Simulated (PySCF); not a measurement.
# C4H2NP3: results and run times by method

C4H2NP3 (SMILES N#Cc1pcpcp1) has 10 atoms, and is taken here as neutral and with spin multiplicity 1. An NMR calculation at the PBE0/pcSseg-1 level (167 basis functions) took 29 s in PySCF, on 1 thread of an Arm Neoverse V1. Every run below took under a minute.

Neighbour distances: C–P 1.70 to 1.79 Å, C–N 1.19 Å, C–C 1.41 Å, C–H 1.09 to 1.11 Å. TDDFT calculation with polarisability and fields on a grid, computed with PySCF 2.14.0 (with in-house routines). Settings: def2-SVPD (188 functions); density fitting. CAM-B3LYP (5 singlets and 2 triplets) took 36 s on 1 thread of an Arm Neoverse V1. Result: lowest singlet excitation 3.54 eV, HOMO–LUMO gap 6.44 eV.

The geometry is the same as above. NMR calculation with field gradients, a triplet excitation and fields on a grid, computed with PySCF 2.14.0 (with in-house routines). Settings: pcSseg-1 (167 functions); density fitting. PBE0 took 29 s on 1 thread of an Arm Neoverse V1. Result: mean C shielding 15.5 ppm, mean H shielding 20.38 ppm, HOMO–LUMO gap 4.35 eV.

Times are wall-clock times, each measured once on a shared host, where other jobs can slow it. The results hold for the settings shown, and need not be converged.
